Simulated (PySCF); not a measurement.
How long does PBE0 take for C8H13N?

C8H13N (SMILES C=NC1CCCC(=C)C1) has 22 atoms, and is taken here as neutral and with spin multiplicity 1. An NMR calculation at the PBE0/pcSseg-1 level (218 basis functions) took 73 s in PySCF, on 1 thread of an Arm Neoverse N1. Every run below took under five minutes.

Neighbour distances: C–N 1.26 to 1.44 Å, C–C 1.34 to 1.53 Å, C–H 1.09 to 1.11 Å. NMR calculations, computed with PySCF 2.14.0 (with in-house routines). Settings: pcSseg-1 (218 functions); density fitting. Each run used 1 thread of an Arm Neoverse N1.

Method   Mean C shielding (ppm)  Mean H shielding (ppm)  HOMO–LUMO gap (eV)  Wall time  Notes
PBE0     102.8                   28.04                   6.75                73 s       also field gradients
ωB97X-D  103.0                   28.20                   10.46               90 s

No ratio is drawn from the two times, since the runs differ in settings.

Each time is the wall time of a single run on a shared host, where other jobs can slow it. The results hold for the settings shown, and need not be converged.
